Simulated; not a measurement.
# C2HAlN at 3 levels of theory: results, times and hardware

C2HAlN (SMILES N=C=[C+][Al]) has 5 atoms, and is taken here with a charge of +1 and with spin multiplicity 3, which need not be its ground state. A run at the CCSD(T)/def2-TZVPP level (149 basis functions) took 2.6 min, on 1 thread of an Intel Xeon at 2.5 GHz (Skylake/Cascade Lake). Every run below took under five minutes.

Neighbour distances: Al–C 1.92 Å, C–N 1.19 Å, C–C 1.30 Å, N–H 1.00 Å. Single points, run with an electronic-structure code. Settings: unrestricted. Hardware for each run: 1 thread of an Intel Xeon at 2.5 GHz (Skylake/Cascade Lake).

| Method | Basis | Energy (hartree) | Wall time | Notes |
| --- | --- | --- | --- | --- |
| r²SCAN-D4 | def2-SVP (65 functions) | −373.30260 | 4.5 s | no search from other starts |
| HF | STO-3G (25 functions) | −367.83656 | 1.7 s |  |

No ratio is drawn from the two times, since the runs differ in settings. ⟨S²⟩ of the unrestricted determinant reaches 2.31, against 2.00 for a pure spin state.

Another geometry was used too. Neighbour distances: Al–C 1.82 Å, C–N 1.21 Å, C–C 1.30 Å, N–H 1.02 Å. Single point, computed with an electronic-structure code. Settings: def2-TZVPP (149 functions); unrestricted. CCSD(T) (8 frozen orbitals) took 2.6 min on 1 thread of an Intel Xeon at 2.5 GHz (Skylake/Cascade Lake). Result: energy −372.91353 hartree, correlation energy −0.52947 hartree.

⟨S²⟩ of the unrestricted determinant reaches 2.17, against 2.00 for a pure spin state.

The CCSD(T)/def2-TZVPP run was launched with `dft run input.yaml --threads 1 --pin off --max-ram 2610MiB --events-out events.jsonl --progress --plain --runs-dir runs`.

Times are wall-clock times, each measured once on a host shared with other jobs, which makes it rough. The times of the program are those of a development build of December 2026. Unless noted, its times include a search for a lower state from other starts. Results belong to these settings; their convergence is not shown here.
